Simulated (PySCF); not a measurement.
# Timings for C2H6BBrO2: KT2 and PBE0

C2H6BBrO2 (SMILES COB(Br)OC) has 12 atoms, and is taken here as neutral and with spin multiplicity 1. An NMR calculation at the PBE0/pcSseg-1 level (156 basis functions) needed 22 s in PySCF, on 1 thread of an Arm Neoverse V1. Every run below took under a minute.

Neighbour distances: B–Br 1.90 Å, C–O 1.41 Å, B–O 1.34 Å, C–H 1.09 Å. NMR calculations, computed with PySCF 2.14.0 (with in-house routines). Settings: pcSseg-1 (156 functions); density fitting. Each one ran with 1 thread of an Arm Neoverse V1.

| Method | Mean C shielding (ppm) | Mean H shielding (ppm) | HOMO–LUMO gap (eV) | Wall time | Notes |
| --- | --- | --- | --- | --- | --- |
| KT2 | 129.0 | 27.52 | 7.02 | 21 s |  |
| PBE0 | 130.9 | 27.66 | 9.24 | 22 s | also field gradients and fields on a grid |

No cost ratio is given, since the runs differ in settings.

Each time is the wall time of a single run on a shared host, where other jobs can slow it. The results hold for the settings shown, and need not be converged.
